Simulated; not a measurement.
# Timings for Ge2Se: PBE, RPA@PBE and more

Ge2Se has 3 atoms, and is taken here as neutral and with spin multiplicity 3, which need not be its ground state. A run at the RPA@PBE/def2-TZVP level (144 basis functions) took 3.0 s, on 4 threads of an Arm Neoverse V1, building on an earlier run. Every run below took under ten seconds.

Neighbour distances: Ge–Se 2.42 Å, Ge–Ge 2.44 Å. Single points, computed with an electronic-structure code. Settings: unrestricted; no search from other starts. Each run used 4 threads of an Arm Neoverse V1.

| Method | Basis | Energy (hartree) | Correlation energy (hartree) | Wall time | Notes |
| --- | --- | --- | --- | --- | --- |
| PBE-D4 | def2-TZVP (144 functions) | −6554.60793 | – | 2.1 s | started from an earlier run |
| revPBE-D4 | def2-TZVP (144 functions) | −6555.08000 | – | 2.0 s | started from an earlier run |
| B97M-V | def2-TZVP (144 functions) | −6554.35041 | – | 9.0 s | started from an earlier run |
| r²SCAN-D4 | def2-TZVP (144 functions) | −6555.55244 | – | 6.5 s | started from an earlier run |
| HF | STO-3G (54 functions) | −6477.02649 | – | 0.90 s |  |
| B3LYP-D4 | def2-TZVP (144 functions) | −6555.71188 | – | 4.0 s | started from an earlier run |
| CAM-B3LYP-D4 | def2-TZVP (144 functions) | −6555.93442 | – | 6.5 s | started from an earlier run |
| PBE0-D4 | def2-TZVP (144 functions) | −6554.77765 | – | 4.2 s | started from an earlier run |
| PBE-QIDH | def2-TZVP (144 functions) | −6553.78424 | – | 6.5 s | 27 frozen orbitals; started from an earlier run |
| MP2 | def2-TZVP (144 functions) | −6551.29902 | −0.70303 | 4.0 s | 27 frozen orbitals; started from an earlier run |
| RPA@PBE | def2-TZVP (144 functions) | −6551.58747 | −1.05695 | 3.0 s | 27 frozen orbitals; started from an earlier run |

No ratio to PBE-D4/def2-TZVP is drawn for the higher levels, because of a start from an earlier run.

The RPA@PBE/def2-TZVP run was launched with `dft run in.yaml --threads 4 --pin off --events-out ev --progress --plain --max-ram 3916MiB`.

Each time is the wall time of a single run on a shared host, where other jobs can slow it. The times of the program are those of a development build of December 2026. Results belong to these settings; their convergence is not shown here.
